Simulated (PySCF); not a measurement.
# What BP86 and PBE0 cost for C4H7F3Se

C4H7F3Se (SMILES C[Se]CCC(F)(F)F) has 15 atoms, and is taken here as neutral and with spin multiplicity 1. A TDDFT calculation at the PBE0/def2-SVPD level (246 basis functions) took 44 s in PySCF, on 1 thread of an Arm Neoverse V1. Every run below took under a minute.

Neighbour distances: C–Se 1.95 to 1.98 Å, C–F 1.34 Å, C–C 1.52 Å, C–H 1.09 Å. TDDFT calculations with polarisability, computed with PySCF 2.14.0 (with in-house routines). Settings: density fitting.

| Method | Basis | Lowest singlet excitation (eV) | HOMO–LUMO gap (eV) | Wall time | Hardware | Notes |
| --- | --- | --- | --- | --- | --- | --- |
| BP86 | STO-3G (60 functions) | 6.41 | 5.96 | 8.3 s | 1 thread, Arm Neoverse V2 | 6 singlets and 5 triplets |
| PBE0 | def2-SVPD (246 functions) | 4.75 | 6.27 | 44 s | 1 thread, Arm Neoverse V1 | 6 singlets and 2 triplets |

No cost ratio is given, since the runs differ in hardware and settings.

Each time is the wall time of a single run on a host shared with other jobs, which makes it rough. Results belong to these settings; their convergence is not shown here.
